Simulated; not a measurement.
# SiH4OBrCl: results and run times by method

SiH4OBrCl has 8 atoms, and is taken here as neutral and with spin multiplicity 1. A run at the CCSD(T)/def2-TZVPP level (219 basis functions) needed 2.1 min, on 4 threads of an Arm Neoverse V1. Every run below took under five minutes.

Neighbour distances include: Si–Br 2.64 Å, Si–Cl 2.45 Å, Si–O 1.63 Å, Br–H 1.66 Å. The geometry comes from a search for a transition state. Single points, computed with an electronic-structure code. Each run used 4 threads of an Arm Neoverse V1.

| Method | Basis | Energy (hartree) | Correlation energy (hartree) | HOMO–LUMO gap (eV) | Wall time | Notes |
| --- | --- | --- | --- | --- | --- | --- |
| BLYP-D4 | def2-TZVPP (219 functions) | −3401.60265 | – | – | 1.9 s |  |
| PBE-D4 | def2-TZVPP (219 functions) | −3400.78884 | – | – | 1.9 s |  |
| B97M-V | def2-TZVPP (219 functions) | −3400.90119 | – | – | 8.0 s |  |
| r²SCAN-D4 | def2-TZVPP (219 functions) | −3401.48213 | – | – | 5.5 s |  |
| HF | STO-3G (45 functions) | −3360.97558 | – | – | 0.15 s |  |
| B3LYP-D4 | def2-TZVPP (219 functions) | −3401.66264 | – | – | 3.0 s |  |
| PBE0-D4 | def2-TZVPP (219 functions) | −3400.93821 | – | 6.62 | 3.6 s |  |
| ωB97M-V | def2-TZVPP (219 functions) | −3401.36409 | – | – | 9.5 s |  |
| PBE-QIDH | def2-TZVPP (219 functions) | −3400.44432 | – | – | 6.0 s | 20 frozen orbitals |
| MP2 | def2-QZVPP (406 functions) | −3399.44412 | −1.24705 | – | 24 s | 20 frozen orbitals |
| RPA@PBE | def2-TZVPP (219 functions) | −3399.44980 | −1.39038 | – | 4.3 s | 20 frozen orbitals |
| CCSD(T) | def2-TZVPP (219 functions) | −3399.06687 | −0.94497 | – | 2.1 min | 20 frozen orbitals |

At the same numerical settings on the same kind of machine, PBE-QIDH/def2-TZVPP took about 3.2 times as long as PBE-D4/def2-TZVPP, RPA@PBE/def2-TZVPP about 2.3 times and CCSD(T)/def2-TZVPP about 67 times. No ratio to PBE-D4/def2-TZVPP is drawn for MP2/def2-QZVPP, since the runs differ in settings.

The CCSD(T)/def2-TZVPP run was launched with `dft run in.yaml --threads 4 --pin off --events-out ev --progress --plain --max-ram 9574MiB`.

Times are wall-clock times, each measured once on a shared host, where other jobs can slow it. The program was a development build of December 2026, and later builds may differ in speed. Unless noted, its times include a search for a lower state from other starts. The results hold for the settings shown, and need not be converged.
